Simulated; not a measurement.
# How long does CCSD(T) take for C6H3FN2?

C6H3FN2 (SMILES C#Cc1cncc(F)n1) has 12 atoms, and is taken here as neutral and with spin multiplicity 1. A run at the CCSD(T)/def2-SVP level (141 basis functions) finished in 18 s, on 2 threads of an Intel Xeon 6975P-C (Granite Rapids). Every run below took under a minute.

Neighbour distances: C–F 1.32 Å, C–N 1.30 to 1.34 Å, C–C 1.21 to 1.43 Å, C–H 1.08 to 1.09 Å. Single points, computed with an electronic-structure code. Each one ran with 2 threads of an Intel Xeon 6975P-C (Granite Rapids).
- PBE0 (def2-SVPD, 207 functions; also forces): 5.1 s; energy −438.91262 hartree, HOMO–LUMO gap 5.40 eV, dipole 1.55 D
- MP2 (def2-TZVPP, 321 functions; 9 frozen orbitals): 11 s; energy −438.92030 hartree, correlation energy −1.54508 hartree
- CCSD(T) (def2-SVP, 141 functions; 9 frozen orbitals): 18 s; energy −438.20300 hartree, correlation energy −1.33365 hartree

No ratio to PBE0/def2-SVPD is drawn for MP2/def2-TZVPP or CCSD(T)/def2-SVP, since the runs differ in settings.

Another geometry was used too. Neighbour distances: C–F 1.34 Å, C–N 1.31 to 1.33 Å, C–C 1.20 to 1.41 Å, C–H 1.05 to 1.08 Å. Single point, run with an electronic-structure code. Settings: def2-SVP (141 functions); no search from other starts. r²SCAN-D4 took 1.6 s on 2 threads of an Intel Xeon 6975P-C (Granite Rapids). Result: energy −439.14149 hartree, HOMO–LUMO gap 3.75 eV.

The CCSD(T)/def2-SVP run was launched with `dft run input.yaml --threads 2 --pin off --max-ram 5220MiB --events-out events.jsonl --progress --plain --runs-dir runs`.

Times are wall-clock times, each measured once on a host shared with other jobs, which makes it rough. The program was a development build of December 2026, and later builds may differ in speed. Unless noted, its times include a search for a lower state from other starts. The results hold for the settings shown, and need not be converged.
